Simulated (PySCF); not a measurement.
# What mPW1PW91 and PBE0 cost for C6H11BO3

C6H11BO3 (SMILES CC(C)OC1=[O+][BH2-]OC=C1) has 21 atoms, and is taken here as neutral and with spin multiplicity 1. An NMR calculation at the PBE0/pcSseg-1 level (225 basis functions) finished in 40 s in PySCF, on 1 thread of an Arm Neoverse V1. Every run below took under a minute.

Neighbour distances include: C–O 1.27 to 1.45 Å, B–O 1.51 to 1.55 Å, C–C 1.38 to 1.51 Å, C–H 1.09 to 1.10 Å. NMR calculations, computed with PySCF 2.14.0 (with in-house routines). Settings: pcSseg-1 (225 functions); density fitting. Each run used 1 thread of an Arm Neoverse V1.

| Method | Mean C shielding (ppm) | Mean H shielding (ppm) | HOMO–LUMO gap (eV) | Wall time | Notes |
| --- | --- | --- | --- | --- | --- |
| PBE0 | 88.9 | 28.23 | 5.52 | 40 s | continuum solvent, chloroform |
| mPW1PW91 | 88.3 | 28.35 | 5.38 | 39 s |  |

No ratio is drawn from the two times, since the runs differ in settings.

Times are wall-clock times, each measured once on a shared host, where other jobs can slow it. Results belong to these settings; their convergence is not shown here.
